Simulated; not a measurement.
# What PBE and CCSD(T) cost for C3Ge2

C3Ge2 has 5 atoms, and is taken here as neutral and with spin multiplicity 1. A run at the CCSD(T)/def2-TZVPP level (189 basis functions) finished in 60 s, on 4 threads of an Arm Neoverse V2, building on an earlier run.

Neighbour distances: Ge–C 1.79 Å, C–C 1.30 Å. Single points, run with an electronic-structure code. Settings: no search from other starts. Hardware for each run: 4 threads of an Arm Neoverse V2.

| Method | Basis | Energy (hartree) | Correlation energy (hartree) | HOMO–LUMO gap (eV) | Wall time | Notes |
| --- | --- | --- | --- | --- | --- | --- |
| PBE-D4 | def2-TZVP (189 functions) | −4267.48692 | – | 1.82 | 1.4 s | started from an earlier run |
| r²SCAN-D4 | def2-TZVP (189 functions) | −4268.15244 | – | 1.99 | 2.9 s | started from an earlier run |
| HF | 6-31G (81 functions) | −4263.48355 | – | 6.97 | 0.50 s |  |
| B3LYP-D4 | 6-31G (81 functions) | −4267.58788 | – | 2.80 | 0.90 s |  |
| PBE0-D4 | def2-TZVP (189 functions) | −4267.56865 | – | 3.08 | 3.0 s | started from an earlier run |
| r²SCANh-D4 | def2-TZVP (189 functions) | −4268.12274 | – | 2.46 | 3.6 s | started from an earlier run |
| MP2 | def2-TZVP (189 functions) | −4265.13101 | −0.91106 | – | 3.3 s | 21 frozen orbitals; started from an earlier run |
| RPA@PBE | def2-TZVP (189 functions) | −4265.50928 | −1.36853 | – | 3.0 s | 21 frozen orbitals; started from an earlier run |
| CCSD(T) | def2-TZVPP (189 functions) | −4265.17011 | −0.95016 | – | 60 s | 21 frozen orbitals; started from an earlier run |

No ratio to PBE-D4/def2-TZVP is drawn for the higher levels, because of different settings or a start from an earlier run.

Neighbour distances at the start: Ge–C 1.79 Å, C–C 1.30 Å. Geometry optimisations, computed with an electronic-structure code.

| Method | Basis | Energy (hartree) | Wall time | Hardware | Notes |
| --- | --- | --- | --- | --- | --- |
| PBE-D4 | def2-SVP (106 functions) | −4266.84287 | 13 s | 2 threads, Intel Xeon at 2.5 GHz (Skylake/Cascade Lake) |  |
| r²SCAN-D4 | def2-TZVPP (189 functions) | −4268.15358 | 69 s | 4 threads, AMD EPYC (Zen 3) |  |
| B3LYP-D4 | def2-TZVPP (189 functions) | −4268.34444 | 54 s | 4 threads, AMD EPYC (Zen 3) |  |
| B2PLYP | def2-TZVPP (189 functions) | −4267.41387 | 26 s | 4 threads, AMD EPYC 9R45 (Zen 5) | 21 frozen orbitals |

No ratio to PBE-D4/def2-SVP is drawn for r²SCAN-D4/def2-TZVPP, B3LYP-D4/def2-TZVPP or B2PLYP/def2-TZVPP, since the runs differ in hardware and settings.

The CCSD(T)/def2-TZVPP run was launched with `dft run in.yaml --threads 4 --pin off --events-out ev --progress --plain --max-ram 4787MiB`.

Times are wall-clock times, each measured once on a host shared with other jobs, which makes it rough. The program was a development build of December 2026, and later builds may differ in speed. Unless noted, its times include a search for a lower state from other starts. Results belong to these settings; their convergence is not shown here.
